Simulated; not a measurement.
# What PBE and HSE06 cost for Ag2BrCl

The system is a crystal of composition Ag2BrCl. A run at the HSE06 level (16 atoms, 4×4×4 k mesh) needed 16 min, on 8 threads of an Intel Xeon at 2.7 GHz.

Starting cell: 16 atoms, space group C2/m, edges of 6.938, 6.938 and 8.011 Å, angles of 90°, 106.8° and 99.6°, 22.72 Å³ per atom. Relaxations of cell and atoms, computed with an electronic-structure code. Settings: no spin polarisation.
- PBE (plane waves to 420 eV with PAW; 4×4×4 mesh; also fields on a grid): 5.8 min on 4 threads of an Intel Xeon Platinum 8175M (Skylake); relaxed volume 23.59 Å³/atom, gap 0.80 eV
- PBEsol (plane waves to 420 eV with PAW; 6×6×6 mesh; also fields on a grid): 11 min on 4 threads of an Intel Xeon Platinum 8375C (Ice Lake); relaxed volume 21.52 Å³/atom, gap 0.57 eV
- r²SCAN (plane waves to 500 eV with PAW; 4×4×4 mesh): 5.8 min on 4 threads of an Intel Xeon 6975P-C (Granite Rapids); relaxed volume 22.75 Å³/atom, gap 1.34 eV

No ratio to PBE is drawn for r²SCAN, since the runs differ in hardware and settings.

Another cell: 16 atoms, space group C2/m, edges of 6.802, 6.806 and 7.891 Å, angles of 90°, 106.9° and 99.5°, 21.52 Å³ per atom. Single points with forces, stress and bands on a path, run with an electronic-structure code. Settings: plane waves to 420 eV with PAW; no spin polarisation.
- PBEsol (6×6×6 mesh): 75 s on 4 threads of an Intel Xeon Platinum 8375C (Ice Lake); gap 0.57 eV, pressure 0.0 GPa, largest force 0.002 eV/Å
- HSE06 (4×4×4 mesh; also fields on a grid): 16 min on 8 threads of an Intel Xeon at 2.7 GHz; gap 2.12 eV, pressure 4.1 GPa, largest force 0.028 eV/Å

No cost ratio is given, since the runs differ in hardware and settings.

The HSE06 run was launched with `dft run input.yaml --threads 8 --pin off --max-ram 20480MiB --backend cpu --events-out ev --progress --plain --runs-dir out`.

Times are wall-clock times, each measured once on a host shared with other jobs, which makes it rough. The program was a development build of December 2026, and later builds may differ in speed. Gaps are read on the k mesh, which can miss the band edges. The results hold for the settings shown, and need not be converged.
